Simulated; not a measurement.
# What PBE and r²SCAN cost for CaAu

The system is a crystal of composition CaAu. A run at the r²SCAN level (2 atoms, 9×9×9 k mesh) took 7.8 s, on 2 threads of an Arm Neoverse V2. Every run below took under ten seconds.

Cell: 2 atoms, space group F-43m, edges of 3.699 Å, angles of 60°, 17.90 Å³ per atom. Single points with forces, stress and bands on a path, run with an electronic-structure code. Settings: a 9×9×9 k mesh; no spin polarisation. Each one ran with 2 threads of an Arm Neoverse V2.

| Method | Basis | Gap (eV) | Pressure (GPa) | Wall time |
| --- | --- | --- | --- | --- |
| BLYP | PAW, 420 eV | none | 98.0 | 4.1 s |
| PBE | PAW, 420 eV | none | 90.9 | 3.9 s |
| r²SCAN | PAW, 500 eV | none | 90.5 | 7.8 s |

No ratio to PBE is drawn for r²SCAN, since the runs differ in settings.

The r²SCAN run was launched with `dft run input.yaml --threads 2 --pin off --max-ram 5632MiB --backend cpu --events-out ev --progress --plain --runs-dir out`.

Times are wall-clock times, each measured once on a shared host, where other jobs can slow it. The program was a development build of December 2026, and later builds may differ in speed. The results hold for the settings shown, and need not be converged.
